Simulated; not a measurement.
# Rb2SnCl6 at 2 levels of theory: results, times and hardware

The system is a crystal of composition Rb2SnCl6. A relaxation of cell and atoms at the r²SCAN+rVV10 level (9 atoms, 6×6×6 k mesh) took 3.7 min, on 4 threads of an Intel Xeon Platinum 8488C (Sapphire Rapids). Every run below took under five minutes.

Starting cell: 9 atoms, space group I4/mmm, edges of 10.980 Å, angles of 152.6°, 152.6° and 39.2°, 31.15 Å³ per atom. Relaxation of cell and atoms, computed with an electronic-structure code. Further output: fields on a grid. Settings: plane waves to 500 eV with PAW; a 6×6×6 k mesh; no spin polarisation. r²SCAN+rVV10 took 3.7 min on 4 threads of an Intel Xeon Platinum 8488C (Sapphire Rapids). Result: relaxed volume 29.37 Å³/atom, no gap.

Starting cell: 9 atoms, space group I4/mmm, edges of 10.614 Å, angles of 152°, 152° and 40°, 29.15 Å³ per atom. Relaxation of cell and atoms, computed with an electronic-structure code. Further output: fields on a grid. Settings: plane waves to 420 eV with PAW; a 6×6×6 k mesh; no spin polarisation. PBEsol took 58 s on 4 threads of an Intel Xeon Platinum 8488C (Sapphire Rapids). Result: relaxed volume 31.15 Å³/atom, no gap.

The r²SCAN+rVV10 run was launched with `dft run input.yaml --threads 4 --pin off --max-ram 4608MiB --backend cpu --events-out ev --progress --plain --runs-dir out`.

Times are wall-clock times, each measured once on a shared host, where other jobs can slow it. The program was a development build of December 2026, and later builds may differ in speed. The results hold for the settings shown, and need not be converged.
